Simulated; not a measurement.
# Timings for C2H8Si2: PBE, CCSD(T) and more

C2H8Si2 (SMILES CC1[SiH2][SiH2]1) has 12 atoms, and is taken here as neutral and with spin multiplicity 1. A run at the CCSD(T)/def2-TZVPP level (258 basis functions) finished in 77 s, on 4 threads of an AMD EPYC 7R43 (Zen 3). Every run below took under five minutes.

Neighbour distances include: Si–Si 2.25 Å, Si–C 1.90 Å, C–C 1.52 Å, Si–H 1.48 Å. Single points, run with an electronic-structure code. Each one ran with 4 threads of an AMD EPYC 7R43 (Zen 3).

| Method | Basis | Energy (hartree) | Correlation energy (hartree) | HOMO–LUMO gap (eV) | Dipole (D) | Wall time | Notes |
| --- | --- | --- | --- | --- | --- | --- | --- |
| PBE-D4 | def2-TZVPP (258 functions) | −659.60187 | – | 4.66 | 0.69 | 2.8 s | also forces |
| r²SCAN-D4 | def2-TZVPP (258 functions) | −659.90870 | – | 5.15 | 0.69 | 5.5 s | also forces |
| B3LYP-D4 | def2-TZVPP (258 functions) | −660.07474 | – | 6.07 | 0.56 | 6.0 s | also forces |
| PBE0-D4 | def2-TZVPP (258 functions) | −659.67480 | – | 6.46 | – | 3.6 s |  |
| ωB97X-V | def2-TZVPP (258 functions) | −659.89705 | – | 10.60 | – | 7.5 s |  |
| B2PLYP | def2-TZVPP (258 functions) | −659.68444 | – | – | – | 6.0 s | 12 frozen orbitals |
| MP2 | def2-QZVPP (494 functions) | −658.91158 | −0.63692 | – | – | 21 s | 12 frozen orbitals |
| CCSD(T) | def2-TZVPP (258 functions) | −658.93456 | −0.68122 | – | – | 77 s | 12 frozen orbitals |

On like hardware and at like settings, r²SCAN-D4/def2-TZVPP took about 2.0 times as long as PBE-D4/def2-TZVPP, and B3LYP-D4/def2-TZVPP about 2.2 times. No ratio to PBE-D4/def2-TZVPP is drawn for the other higher levels, since the runs differ in settings.

The CCSD(T)/def2-TZVPP run was launched with `dft run in.yaml --threads 4 --pin off --events-out ev --progress --plain --max-ram 10444MiB`.

Each time is the wall time of a single run on a shared host, where other jobs can slow it. The times of the program are those of a development build of December 2026. Unless noted, its times include a search for a lower state from other starts. Results belong to these settings; their convergence is not shown here.
